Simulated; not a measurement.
# Timings for Hf2Se4: PBE, RPA@PBE and more

Hf2Se4 has 6 atoms, and is taken here as neutral and with spin multiplicity 1. A run at the RPA@PBE/def2-TZVP level (272 basis functions) finished in 18 s, on 4 threads of an Arm Neoverse V2, building on an earlier run.

Neighbour distances: Hf–Hf 3.44 Å, Hf–Se 2.36 to 2.56 Å. Single points, run with an electronic-structure code. Settings: def2-TZVP (272 functions); no search from other starts; core potential; started from an earlier run. Hardware for each run: 4 threads of an Arm Neoverse V2.

| Method | Energy (hartree) | Correlation energy (hartree) | HOMO–LUMO gap (eV) | Dipole (D) | Wall time | Notes |
| --- | --- | --- | --- | --- | --- | --- |
| PBE-D4 | −9701.15865 | – | 1.62 | – | 6.5 s |  |
| r²SCAN-D4 | −9702.54607 | – | 1.99 | – | 18 s |  |
| HSE06-D4 | −9701.39719 | – | 2.45 | 0.04 | 23 s | also forces |
| PBE0-D4 | −9701.38530 | – | 3.19 | – | 17 s |  |
| PBE-QIDH | −9699.92561 | – | – | – | 23 s | 36 frozen orbitals |
| MP2 | −9696.24697 | −1.64599 | – | – | 15 s | 36 frozen orbitals |
| RPA@PBE | −9696.83458 | −2.35946 | – | – | 18 s | 36 frozen orbitals |

No ratio to PBE-D4 is drawn for the higher levels, because of different settings or a start from an earlier run.

The RPA@PBE run was launched with `dft run in.yaml --threads 4 --pin off --events-out ev --progress --plain --max-ram 4787MiB`.

Each time is the wall time of a single run on a shared host, where other jobs can slow it. The program was a development build of December 2026, and later builds may differ in speed. The results hold for the settings shown, and need not be converged.
